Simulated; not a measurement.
Timings for C20H6F6S6: PBE and PBE0

C20H6F6S6 (SMILES FC(F)(F)c1cc2sc(-c3cc4sc(-c5cc6sc(C(F)(F)F)cc6s5)cc4s3)cc2s1) has 38 atoms, and is taken here as neutral and with spin multiplicity 3, which need not be its ground state. A run at the PBE0-D4/def2-TZVP level (1064 basis functions) took 23 s, on one NVIDIA H100 GPU and 2 threads of an AMD EPYC 7R13 (Zen 3). Every run below took under a minute.

Neighbour distances: C–S 1.74 to 1.77 Å, C–F 1.35 to 1.36 Å, C–C 1.38 to 1.50 Å, C–H 1.10 Å. Single points, computed with an electronic-structure code. Settings: def2-TZVP (1064 functions); unrestricted; no search from other starts; density fitting. Each one ran with one NVIDIA H100 GPU and 2 threads of an AMD EPYC 7R13 (Zen 3).

Method   Energy (hartree)  Wall time  Notes
PBE-D4   −3752.12333       15 s       started from an earlier run
PBE0-D4  −3752.31064       23 s

No cost ratio is given, since the runs differ in settings.

The PBE0-D4 run was launched with:
    dft run in.yaml --threads 2 --pin off --events-out ev --progress --plain --max-ram 20480MiB --backend cuda --devices 0, --max-vram 18GiB

Each time is the wall time of a single run on a host shared with other jobs, which makes it rough. Other jobs may have used the GPU too. The program was a development build of December 2026, and later builds may differ in speed. The results hold for the settings shown, and need not be converged.
